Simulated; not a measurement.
How long does CCSD(T) take for InAlSiNH6F?

InAlSiNH6F (SMILES [F][AlH][NH][SiH2][InH2]) has 11 atoms, and is taken here as neutral and with spin multiplicity 1. A run at the CCSD(T)/def2-TZVPP level (280 basis functions) finished in 79 s, on 4 threads of an Intel Xeon 6975P-C (Granite Rapids).

Neighbour distances include: In–Si 2.58 Å, Al–F 1.65 Å, Si–N 1.74 Å, Al–N 1.77 Å. Single points, computed with an electronic-structure code. Settings: core potential. Hardware for each run: 4 threads of an Intel Xeon 6975P-C (Granite Rapids).

Method      Basis                       Energy (hartree)  Correlation energy (hartree)  HOMO–LUMO gap (eV)  Dipole (D)  Wall time  Notes
BLYP-D4     def2-TZVPP (280 functions)  −880.40059        –                             2.93                –           1.9 s
revPBE-D4   def2-TZVPP (280 functions)  −880.35824        –                             3.08                –           1.6 s
B97M-V      def2-TZVPP (280 functions)  −880.29029        –                             3.28                –           5.0 s
r²SCAN-D4   def2-TZVPP (280 functions)  −880.40566        –                             3.47                1.82        3.1 s      also forces
HSE06-D4    def2-TZVPP (280 functions)  −880.04192        –                             4.03                –           2.7 s
PBE0-D4     def2-TZVPP (280 functions)  −880.06385        –                             4.78                –           2.5 s
r²SCANh-D4  def2-TZVPP (280 functions)  −880.38033        –                             4.11                –           3.4 s
PBE-QIDH    def2-TZVPP (280 functions)  −879.66229        –                             –                   –           4.5 s      16 frozen orbitals
MP2         def2-QZVPP (516 functions)  −878.87306        −1.19733                      –                   –           16 s       16 frozen orbitals
RPA@PBE     def2-TZVPP (280 functions)  −879.10031        −1.52757                      –                   –           4.6 s      16 frozen orbitals
CCSD(T)     def2-TZVPP (280 functions)  −878.67158        −1.02166                      –                   –           79 s       16 frozen orbitals

On like hardware and at like settings, PBE-QIDH/def2-TZVPP took about 2.4 times as long as BLYP-D4/def2-TZVPP, RPA@PBE/def2-TZVPP about 2.5 times and CCSD(T)/def2-TZVPP about 42 times. No ratio to BLYP-D4/def2-TZVPP is drawn for r²SCAN-D4/def2-TZVPP or MP2/def2-QZVPP, since the runs differ in settings.

The CCSD(T)/def2-TZVPP run was launched with:
    dft run in.yaml --threads 4 --pin off --events-out ev --progress --plain --max-ram 10444MiB

Each time is the wall time of a single run on a shared host, where other jobs can slow it. The times of the program are those of a development build of December 2026. Unless noted, its times include a search for a lower state from other starts. Results belong to these settings; their convergence is not shown here.
